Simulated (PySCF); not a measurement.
# C5H5Cl3Si: results and run times by method

C5H5Cl3Si (SMILES ClC(Cl)(Cl)C1=C[SiH2]C=C1) has 14 atoms, and is taken here as neutral and with spin multiplicity 1. An NMR calculation at the B3LYP/pcSseg-1 level (206 basis functions) finished in 26 s in PySCF, on 1 thread of an Arm Neoverse V2.

Neighbour distances include: C–Cl 1.77 to 1.79 Å, Si–C 1.87 to 1.88 Å, C–C 1.35 to 1.51 Å, Si–H 1.49 Å. NMR calculations, run with PySCF 2.14.0 (with in-house routines). Settings: pcSseg-1 (206 functions); density fitting. Each one ran with 1 thread of an Arm Neoverse V2.

| Method | Mean C shielding (ppm) | Mean H shielding (ppm) | HOMO–LUMO gap (eV) | Wall time | Notes |
| --- | --- | --- | --- | --- | --- |
| B3LYP | 36.1 | 25.47 | 4.91 | 26 s |  |
| PBE0 | 41.8 | 25.04 | 5.31 | 26 s | continuum solvent, acetonitrile |

No ratio is drawn from the two times, since the runs differ in settings.

Each time is the wall time of a single run on a shared host, where other jobs can slow it. Results belong to these settings; their convergence is not shown here.
